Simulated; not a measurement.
CH2CaMgSi: results and run times by method

CH2CaMgSi has 6 atoms, and is taken here as neutral and with spin multiplicity 1. A run at the CCSD(T)/def2-TZVP level (148 basis functions) took 62 s, on 1 thread of an Intel Xeon Platinum 8375C (Ice Lake). Every run below took under five minutes.

Neighbour distances include: Ca–Si 2.78 Å, Ca–Mg 3.36 Å, Ca–C 2.49 Å, Mg–Si 2.70 Å. Single points, run with an electronic-structure code. Each one ran with 1 thread of an Intel Xeon Platinum 8375C (Ice Lake).

Method   Basis                       Energy (hartree)  Correlation energy (hartree)  HOMO–LUMO gap (eV)  Dipole (D)  Wall time  Notes
PBE0     def2-TZVPD (169 functions)  −1205.95409       –                             1.92                4.67        8.4 s      also forces
CCSD(T)  def2-TZVP (148 functions)   −1205.00908       −0.76944                      –                   –           62 s       12 frozen orbitals

No cost ratio is given, since the runs differ in settings.

The CCSD(T)/def2-TZVP run was launched with:
    dft run input.yaml --threads 1 --pin off --max-ram 2610MiB --events-out events.jsonl --progress --plain --runs-dir runs

Times are wall-clock times, each measured once on a host shared with other jobs, which makes it rough. The program was a development build of December 2026, and later builds may differ in speed. Unless noted, its times include a search for a lower state from other starts. Results belong to these settings; their convergence is not shown here.
